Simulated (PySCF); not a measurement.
# What KT3 and PBE0 cost for C2H12ClFS5Si5

C2H12ClFS5Si5 (SMILES C[Si]1(C)S[SiH2]S[SiH](Cl)S[SiH2]S[SiH](F)S1) has 26 atoms, and is taken here as neutral and with spin multiplicity 1. An NMR calculation at the PBE0/6-31G* level (264 basis functions) took 1.8 min in PySCF, on 1 thread of an Arm Neoverse V2. Every run below took under five minutes.

Neighbour distances include: Si–Cl 2.00 Å, Si–S 2.11 to 2.21 Å, Si–F 1.60 Å, Si–C 1.89 to 1.90 Å. NMR calculations, run with PySCF 2.14.0 (with in-house routines). Settings: 6-31G* (264 functions); density fitting. Each one ran with 1 thread of an Arm Neoverse V2.

| Method | Mean C shielding (ppm) | Mean H shielding (ppm) | HOMO–LUMO gap (eV) | Wall time |
| --- | --- | --- | --- | --- |
| KT3 | 185.0 | 29.28 | 4.62 | 2.4 min |
| PBE0 | 188.4 | 29.15 | 6.55 | 1.8 min |

At the same numerical settings on the same kind of machine, PBE0 took about 0.74 times as long as KT3. A ratio under one can come from fewer iterations or a quieter host.

Each time is the wall time of a single run on a host shared with other jobs, which makes it rough. The results hold for the settings shown, and need not be converged.
